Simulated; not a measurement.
# The cost of calculations on In15P17

The system is a supercell of composition In15P17 with a charge of +2 per cell. A run at the HSE06 level (32 atoms, 1×1×1 shifted k mesh) needed 60 s, on 8 threads of an Arm Neoverse V1, building on an earlier run. Every run below took under five minutes.

Cell: 32 atoms, edges of 10.233 Å, angles of 109.5°, 25.78 Å³ per atom. Single points with forces, run with an electronic-structure code. Settings: a 1×1×1 shifted k mesh; no spin polarisation. Each one ran with 8 threads of an Arm Neoverse V1.

| Method | Basis | Gap (eV) | Largest force (eV/Å) | Wall time | Notes |
| --- | --- | --- | --- | --- | --- |
| PBE | PAW (an earlier set), 550 eV | 1.27 | 0.007 | 7.0 s |  |
| r²SCAN | PAW (an earlier set), 500 eV | 1.54 | 0.038 | 8.7 s |  |
| HSE06 | PAW (an earlier set), 420 eV | – | 0.062 | 60 s | started from an earlier run; also populations and analysis of states |

No ratio to PBE is drawn for r²SCAN or HSE06, since the runs differ in settings. At one k point in this cell, the results of HSE06 may be off.

The HSE06 run was launched with `dft run input.yaml --threads 8 --pin off --max-ram 18841MiB --backend cpu --events-out ev --progress --plain --runs-dir out`.

Each time is the wall time of a single run on a shared host, where other jobs can slow it. The program was a development build of December 2026, and later builds may differ in speed. Gaps lie between the cell's highest filled and lowest empty level on the k mesh. The 1×1×1 mesh is coarse, and a denser one would cost more. Results belong to these settings; their convergence is not shown here.
